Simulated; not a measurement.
# Timings for C3H9KN: HF and r²SCAN

C3H9KN (SMILES C[N+](C)(C)[K]) has 14 atoms, and is taken here with a charge of +1 and with spin multiplicity 1. A run at the r²SCAN-D4/def2-SVP level (125 basis functions) finished in 1.4 s, on 2 threads of an AMD EPYC 9R45 (Zen 5). Every run below took under ten seconds.

Neighbour distances: K–N 2.72 Å, C–N 1.46 Å, C–H 1.09 to 1.10 Å. Single points, run with an electronic-structure code. Each one ran with 2 threads of an AMD EPYC 9R45 (Zen 5).

| Method | Basis | Energy (hartree) | Wall time | Notes |
| --- | --- | --- | --- | --- |
| r²SCAN-D4 | def2-SVP (125 functions) | −773.89974 | 1.4 s | no search from other starts |
| HF | STO-3G (42 functions) | −764.24887 | 0.35 s |  |

No cost ratio is given, since the runs differ in settings.

The r²SCAN-D4/def2-SVP run was launched with `dft run input.yaml --threads 2 --pin off --max-ram 4350MiB --events-out events.jsonl --progress --plain --runs-dir runs`.

Times are wall-clock times, each measured once on a host shared with other jobs, which makes it rough. The times of the program are those of a development build of December 2026. Unless noted, its times include a search for a lower state from other starts. The results hold for the settings shown, and need not be converged.
